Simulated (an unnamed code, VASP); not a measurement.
# What r²SCAN cost for RbK2Cl3

The system is a crystal of composition RbK2Cl3. A relaxation of cell and atoms at the r²SCAN+rVV10 level (6 atoms, 6×6×4 k mesh) took 2.1 h in VASP, with 1 MPI rank on an Intel Xeon (Emerald Rapids).

Starting cell: 6 atoms, space group Cm, edges of 6.138, 6.138 and 8.287 Å, angles of 108.7°, 108.7° and 38.3°, 30.36 Å³ per atom. Relaxation of cell and atoms, computed with VASP 6.6.1. Settings: plane waves to 550 eV with PAW (Cl, K_sv, Rb_sv); a 6×6×4 k mesh; no spin polarisation. r²SCAN+rVV10 took 2.1 h with 1 MPI rank on an Intel Xeon (Emerald Rapids). Result: relaxed volume 30.20 Å³/atom, gap 5.28 eV.

The time of r²SCAN+rVV10 includes a first relaxation with PBE, which took 24 min.

Starting cell: 6 atoms, space group P1, edges of 5.995, 6.146 and 8.204 Å, angles of 108.3°, 108.5° and 38.6°, 29.63 Å³ per atom. Relaxation of cell and atoms, run with the unnamed code. Settings: plane waves to 420 eV with PAW; a 6×6×2 k mesh; no spin polarisation; PBEsol. Result: relaxed volume 30.35 Å³/atom, gap 4.64 eV.

Each step of the r²SCAN+rVV10 run was launched with `mpirun -np 1 vasp_std > vasp.out`.

Each time is the wall time of a single run on a shared host, where other jobs can slow it. Gaps are read on the k mesh, which can miss the band edges. Results belong to these settings; their convergence is not shown here.
